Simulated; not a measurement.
# The cost of calculations on AlSiH5

AlSiH5 has 7 atoms, and is taken here as neutral and with spin multiplicity 1. A run at the CCSDT(Q)/cc-pVDZ level (61 basis functions) finished in 39 s, on 1 thread of an AMD EPYC 9R45 (Zen 5).

Neighbour distances: Si–H 1.53 Å, Al–H 1.59 Å. No bond of normal length joins AlH2, H and SiH2, which come within 1.90 Å. The geometry need not be a minimum. Single points, run with an electronic-structure code.

| Method | Basis | Energy (hartree) | Correlation energy (hartree) | Dipole (D) | Wall time | Hardware | Notes |
| --- | --- | --- | --- | --- | --- | --- | --- |
| LDA | cc-pVDZ (61 functions) | −532.50327 | – | – | 1.5 s | 1 thread, AMD EPYC 9R45 (Zen 5) | unrestricted |
| PBE | cc-pVDZ (61 functions) | −534.48627 | – | – | 2.3 s | 1 thread, AMD EPYC 9R45 (Zen 5) | unrestricted |
| r²SCAN | cc-pVDZ (61 functions) | −534.72277 | – | 2.72 | 20 s | 1 thread, AMD EPYC 9R45 (Zen 5) | unrestricted; also forces |
| HF | cc-pVDZ (61 functions) | −533.62479 | – | – | 0.60 s | 1 thread, AMD EPYC 9R45 (Zen 5) | unrestricted |
| B3LYP | cc-pVDZ (61 functions) | −534.83892 | – | – | 1.3 s | 1 thread, AMD EPYC 9R45 (Zen 5) | unrestricted |
| CAM-B3LYP | cc-pVDZ (61 functions) | −534.78393 | – | – | 1.8 s | 1 thread, AMD EPYC 9R45 (Zen 5) | unrestricted |
| PBE0 | cc-pVDZ (61 functions) | −534.54045 | – | 2.70 | 1.8 s | 1 thread, AMD EPYC 9R45 (Zen 5) | unrestricted; also forces |
| B2PLYP | cc-pVDZ (61 functions) | −534.52542 | – | – | 2.9 s | 1 thread, AMD EPYC 9R45 (Zen 5) | 10 frozen orbitals; unrestricted |
| MP2 | def2-SVP (61 functions) | −533.61999 | −0.16491 | – | 0.75 s | 1 thread, AMD EPYC 9R45 (Zen 5) | 10 frozen orbitals; unrestricted; also forces |
| RPA@PBE | cc-pVDZ (61 functions) | −533.99452 | −0.39926 | – | 3.2 s | 1 thread, AMD EPYC 9R45 (Zen 5) | 10 frozen orbitals; unrestricted |
| MRCISD+Q(2,2) | cc-pVDZ (61 functions) | −533.85377 | – | – | 1.3 s | 1 thread, AMD EPYC 9R45 (Zen 5) | frozen core |
| CCSD(T) | cc-pVDZ (61 functions) | −533.85405 | −0.23220 | – | 1.3 s | 1 thread, AMD EPYC 9R45 (Zen 5) | 10 frozen orbitals; also forces |
| CCSD(T) | cc-pVTZ (138 functions) | −533.91927 | −0.27320 | – | 4.2 s | 1 × NVIDIA H100 + 2 threads, AMD EPYC 7R13 (Zen 3) | 10 frozen orbitals; also forces |
| CCSDT(Q) | cc-pVDZ (61 functions) | −533.85579 | −0.23100 | – | 39 s | 1 thread, AMD EPYC 9R45 (Zen 5) | 10 frozen orbitals; unrestricted |

No ratio to PBE/cc-pVDZ is drawn for the higher levels, because of different hardware or settings or searches for a lower state. ⟨S²⟩ of the unrestricted determinant reaches 0.42, against 0.00 for a pure spin state. The T1 diagnostic reaches 0.083, so coupled cluster is less dependable here than usual.

The CCSDT(Q)/cc-pVDZ run was launched with `dft run in.yaml --threads 1 --pin off --events-out ev --progress --plain --max-ram 2393MiB`.

Times are wall-clock times, each measured once on a shared host, where other jobs can slow it. Other jobs may have used the GPU too. The program was a development build of December 2026, and later builds may differ in speed. Unless noted, its times include a search for a lower state from other starts. Results belong to these settings; their convergence is not shown here.
